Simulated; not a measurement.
# The cost of calculations on Zr3O

The system is a crystal of composition Zr3O. A relaxation of cell and atoms at the r²SCAN level (8 atoms, 8×8×8 k mesh) finished in 2.5 min, on 1 thread of an Arm Neoverse V1. Every run below took under five minutes.

Starting cell: 8 atoms, space group Pm-3n, edges of 5.272 Å, angles of 90°, 18.32 Å³ per atom. Relaxations of cell and atoms, run with an electronic-structure code. Settings: an 8×8×8 k mesh; no spin polarisation.

| Method | Basis | Relaxed volume (Å³/atom) | Gap (eV) | Wall time | Hardware | Notes |
| --- | --- | --- | --- | --- | --- | --- |
| PBE | PAW, 420 eV | 18.69 | none | 80 s | 1 thread, Arm Neoverse V2 | also fields on a grid |
| r²SCAN | PAW, 500 eV | 18.38 | none | 2.5 min | 1 thread, Arm Neoverse V1 |  |

No cost ratio is given, since the runs differ in hardware and settings.

The r²SCAN run was launched with `dft run input.yaml --threads 1 --pin off --max-ram 3072MiB --backend cpu --events-out ev --progress --plain --runs-dir out`.

Times are wall-clock times, each measured once on a host shared with other jobs, which makes it rough. The times of the program are those of a development build of December 2026. Results belong to these settings; their convergence is not shown here.
